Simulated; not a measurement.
How long does CCSD(T) take for C2H4BrNO?

C2H4BrNO (SMILES N=C(O)CBr) has 9 atoms, and is taken here as neutral and with spin multiplicity 1. A run at the CCSD(T)/def2-TZVPP level (228 basis functions) took 3.5 min, on 4 threads of an Arm Neoverse V1. Every run below took under five minutes.

Neighbour distances include: C–Br 1.92 Å, C–O 1.35 Å, C–N 1.26 Å, C–C 1.50 Å. Single points, run with an electronic-structure code. Each one ran with 4 threads of an Arm Neoverse V1.

Method     Basis                       Energy (hartree)  Correlation energy (hartree)  HOMO–LUMO gap (eV)  Dipole (D)  Wall time  Notes
PBE-D4     def2-TZVPP (228 functions)  −2782.21691       –                             5.44                1.37        2.6 s      also forces
r²SCAN-D4  def2-TZVPP (228 functions)  −2782.71228       –                             6.07                1.45        5.5 s      also forces
PBE0-D4    def2-TZVPP (228 functions)  −2782.31081       –                             8.02                –           3.2 s
ωB97M-V    def2-TZVPP (228 functions)  −2782.62141       –                             12.34               1.37        12 s       also forces
ωB97X-V    def2-TZVPP (228 functions)  −2782.53684       –                             12.66               –           8.0 s
B2PLYP     def2-TZVPP (228 functions)  −2782.29481       –                             –                   –           6.0 s      13 frozen orbitals
MP2        def2-QZVPP (437 functions)  −2781.35248       −1.41671                      –                   –           25 s       13 frozen orbitals
CCSD(T)    def2-TZVPP (228 functions)  −2780.98550       −1.10844                      –                   –           3.5 min    13 frozen orbitals

On like hardware and at like settings, r²SCAN-D4/def2-TZVPP took about 2.2 times as long as PBE-D4/def2-TZVPP, and ωB97M-V/def2-TZVPP about 4.7 times. No ratio to PBE-D4/def2-TZVPP is drawn for the other higher levels, since the runs differ in settings.

The CCSD(T)/def2-TZVPP run was launched with:
    dft run in.yaml --threads 4 --pin off --events-out ev --progress --plain --max-ram 10444MiB

Times are wall-clock times, each measured once on a shared host, where other jobs can slow it. The program was a development build of December 2026, and later builds may differ in speed. Unless noted, its times include a search for a lower state from other starts. Results belong to these settings; their convergence is not shown here.
